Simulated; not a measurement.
# How long does CCSD(T) take for C6H3Ga?

C6H3Ga has 10 atoms, and is taken here as neutral and with spin multiplicity 1. A run at the CCSD(T)/def2-SVP level (131 basis functions) took 37 s, on 2 threads of an Arm Neoverse V2.

Neighbour distances: Ga–C 2.06 Å, C–C 1.22 to 1.42 Å, C–H 1.07 to 1.10 Å. Single points, run with an electronic-structure code. Each run used 2 threads of an Arm Neoverse V2.

| Method | Basis | Energy (hartree) | Correlation energy (hartree) | Wall time | Notes |
| --- | --- | --- | --- | --- | --- |
| MP2 | def2-TZVPP (276 functions) | −2153.22966 | −1.10692 | 13 s | 15 frozen orbitals |
| CCSD(T) | def2-SVP (131 functions) | −2152.63327 | −1.01445 | 37 s | 15 frozen orbitals |

No ratio is drawn from the two times, since the runs differ in settings.

Another geometry was used too. Neighbour distances: Ga–C 2.16 Å, C–C 1.20 to 1.40 Å, C–H 1.05 to 1.10 Å. Single point, computed with an electronic-structure code. Settings: def2-SVP (131 functions); no search from other starts. r²SCAN-D4 took 2.5 s on 2 threads of an Arm Neoverse V2. Result: energy −2154.55148 hartree, HOMO–LUMO gap 2.74 eV.

The CCSD(T)/def2-SVP run was launched with `dft run input.yaml --threads 2 --pin off --max-ram 6090MiB --events-out events.jsonl --progress --plain --runs-dir runs`.

Times are wall-clock times, each measured once on a shared host, where other jobs can slow it. The program was a development build of December 2026, and later builds may differ in speed. Unless noted, its times include a search for a lower state from other starts. Results belong to these settings; their convergence is not shown here.
